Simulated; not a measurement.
# CFSSe at 2 levels of theory: results, times and hardware

CFSSe (SMILES F[c-]1s[se]1) has 4 atoms, and is taken here with a charge of −1 and with spin multiplicity 1. A run at the r²SCAN-D4/def2-SVPD level (111 basis functions) took 2.0 s, on 2 threads of an Arm Neoverse V1. Every run below took under ten seconds.

Neighbour distances: Se–S 2.18 Å, C–Se 2.01 Å, C–S 1.84 Å, C–F 1.39 Å. Single points, computed with an electronic-structure code. Each one ran with 2 threads of an Arm Neoverse V1.
- r²SCAN-D4 (def2-SVPD, 111 functions; no search from other starts): 2.0 s; energy −2937.06678 hartree
- HF (STO-3G, 37 functions): 0.16 s; energy −2901.97817 hartree

No ratio is drawn from the two times, since the runs differ in settings.

The r²SCAN-D4/def2-SVPD run was launched with `dft run input.yaml --threads 2 --pin off --max-ram 4350MiB --events-out events.jsonl --progress --plain --runs-dir runs`.

Each time is the wall time of a single run on a host shared with other jobs, which makes it rough. The program was a development build of December 2026, and later builds may differ in speed. Unless noted, its times include a search for a lower state from other starts. Results belong to these settings; their convergence is not shown here.
